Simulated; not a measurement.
# The cost of calculations on C3HBrClNO

C3HBrClNO (SMILES Clc1ocnc1Br) has 8 atoms, and is taken here as neutral and with spin multiplicity 1. A run at the CCSD(T)/def2-SVP level (125 basis functions) needed 57 s, on 2 threads of an Intel Xeon at 2.5 GHz (Skylake/Cascade Lake). Every run below took under a minute.

Neighbour distances include: C–Br 1.86 Å, C–Cl 1.69 Å, C–O 1.36 Å, C–N 1.30 to 1.37 Å. Single points, run with an electronic-structure code. Each one ran with 2 threads of an Intel Xeon at 2.5 GHz (Skylake/Cascade Lake).
- MP2 (def2-TZVPP, 259 functions; 19 frozen orbitals): 32 s; energy −3276.82906 hartree, correlation energy −1.35662 hartree
- CCSD(T) (def2-SVP, 125 functions; 19 frozen orbitals): 57 s; energy −3275.86423 hartree, correlation energy −1.15211 hartree

No ratio is drawn from the two times, since the runs differ in settings.

Another geometry was used too. Neighbour distances include: C–Br 1.85 Å, C–Cl 1.69 Å, C–O 1.34 to 1.35 Å, C–N 1.29 to 1.36 Å. Single point, run with an electronic-structure code. Settings: def2-SVP (125 functions); no search from other starts. r²SCAN-D4 took 4.8 s on 2 threads of an Intel Xeon at 2.5 GHz (Skylake/Cascade Lake). Result: energy −3278.41627 hartree, HOMO–LUMO gap 4.69 eV.

The CCSD(T)/def2-SVP run was launched with `dft run input.yaml --threads 2 --pin off --max-ram 5220MiB --events-out events.jsonl --progress --plain --runs-dir runs`.

Each time is the wall time of a single run on a shared host, where other jobs can slow it. The program was a development build of December 2026, and later builds may differ in speed. Unless noted, its times include a search for a lower state from other starts. Results belong to these settings; their convergence is not shown here.
